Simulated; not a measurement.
# Timings for Pd3: PBE, CCSD(T) and more

Pd3 has 3 atoms, and is taken here with a charge of +1 and with spin multiplicity 4, which need not be its ground state. A run at the CCSD(T)/def2-TZVP level (120 basis functions) needed 50 s, on 4 threads of an Arm Neoverse V1, building on an earlier run. Every run below took under five minutes.

Neighbour distances: Pd–Pd 2.48 to 2.62 Å. Single points, computed with an electronic-structure code. Settings: unrestricted; no search from other starts. Each run used 4 threads of an Arm Neoverse V1.

| Method | Basis | Energy (hartree) | Correlation energy (hartree) | Wall time | Notes |
| --- | --- | --- | --- | --- | --- |
| BLYP-D4 | def2-TZVP (120 functions) | −383.38786 | – | 21 s | core potential; started from an earlier run |
| PBE-D4 | def2-TZVP (120 functions) | −383.51540 | – | 15 s | core potential; started from an earlier run |
| B97M-V | def2-TZVP (120 functions) | −383.41227 | – | 79 s | core potential; started from an earlier run |
| r²SCAN-D4 | def2-TZVP (120 functions) | −383.57455 | – | 35 s | core potential; started from an earlier run |
| HF | STO-3G (81 functions) | −14667.97794 | – | 12 s |  |
| CAM-B3LYP-D4 | def2-TZVP (120 functions) | −383.30921 | – | 15 s | core potential; started from an earlier run |
| r²SCAN0-D4 | def2-TZVP (120 functions) | −383.42342 | – | 27 s | core potential; started from an earlier run |
| r²SCANh-D4 | def2-TZVP (120 functions) | −383.50792 | – | 27 s | core potential; started from an earlier run |
| RPA@PBE | def2-TZVP (120 functions) | −382.68644 | −1.94287 | 14 s | no frozen orbitals; core potential; started from an earlier run |
| CCSD(T) | def2-TZVP (120 functions) | −382.24013 | −1.30180 | 50 s | no frozen orbitals; core potential; started from an earlier run |

No ratio to PBE-D4/def2-TZVP is drawn for the higher levels, because of different settings or a start from an earlier run. ⟨S²⟩ of the unrestricted determinant reaches 6.59, against 3.75 for a pure spin state.

The CCSD(T)/def2-TZVP run was launched with `dft run in.yaml --threads 4 --pin off --events-out ev --progress --plain --max-ram 3916MiB`.

Each time is the wall time of a single run on a shared host, where other jobs can slow it. The times of the program are those of a development build of December 2026. The results hold for the settings shown, and need not be converged.
